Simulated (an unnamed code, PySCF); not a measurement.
# C4H8BN3: results and run times by method

C4H8BN3 (SMILES C=C(C#N)CNBN) has 16 atoms, and is taken here as neutral and with spin multiplicity 1. An NMR calculation at the PBE0/pcSseg-1 level (176 basis functions) finished in PySCF.

Neighbour distances include: C–N 1.15 to 1.44 Å, C–C 1.33 to 1.52 Å, B–N 1.40 to 1.41 Å, N–H 1.00 to 1.01 Å. Single points, computed with the unnamed code. Each one ran with 4 threads of an Arm Neoverse V1.

| Method | Basis | Energy (hartree) | Wall time | Notes |
| --- | --- | --- | --- | --- |
| r²SCAN-D4 | def2-SVP (152 functions) | −345.92109 | 2.0 s | no search from other starts |
| HF | STO-3G (48 functions) | −339.89650 | 0.20 s |  |

No cost ratio is given, since the runs differ in settings.

Neighbour distances include: C–N 1.15 to 1.44 Å, C–C 1.33 to 1.52 Å, B–N 1.40 to 1.41 Å, N–H 1.00 to 1.01 Å. NMR calculation with field gradients and fields on a grid, computed with PySCF 2.14.0 (with in-house routines). Settings: pcSseg-1 (176 functions); density fitting; PBE0. Result: mean C shielding 74.3 ppm, mean H shielding 27.85 ppm, HOMO–LUMO gap 5.50 eV.

The r²SCAN-D4/def2-SVP run was launched with `dft run input.yaml --threads 4 --pin off --max-ram 7830MiB --events-out events.jsonl --progress --plain --runs-dir runs`.

Each time is the wall time of a single run on a shared host, where other jobs can slow it. The unnamed code was a development build of December 2026, and later builds may differ in speed. Unless noted, its times include a search for a lower state from other starts. The results hold for the settings shown, and need not be converged.
